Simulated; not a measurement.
# How long does r²SCAN take for ScPdSb?

The system is a crystal of composition ScPdSb. A relaxation of cell and atoms at the r²SCAN level (3 atoms, 10×10×10 k mesh) needed 90 s, on 1 thread of an Arm Neoverse V1. Every run below took under five minutes.

Starting cell: 3 atoms, space group F-43m, edges of 4.490 Å, angles of 60°, 21.34 Å³ per atom. Relaxations of cell and atoms, run with an electronic-structure code. Settings: a 10×10×10 k mesh; no spin polarisation.
- PBE (plane waves to 420 eV with PAW): 36 s on 1 thread of an Intel Xeon 6975P-C (Granite Rapids); relaxed volume 21.65 Å³/atom, gap 0.28 eV
- r²SCAN (plane waves to 500 eV with PAW): 90 s on 1 thread of an Arm Neoverse V1; relaxed volume 21.25 Å³/atom, gap 0.33 eV

No ratio is drawn from the two times, since the runs differ in hardware and settings.

The r²SCAN run was launched with `dft run input.yaml --threads 1 --pin off --max-ram 2560MiB --backend cpu --events-out ev --progress --plain --runs-dir out`.

Times are wall-clock times, each measured once on a host shared with other jobs, which makes it rough. The program was a development build of December 2026, and later builds may differ in speed. Gaps are read on the k mesh, which can miss the band edges. The results hold for the settings shown, and need not be converged.
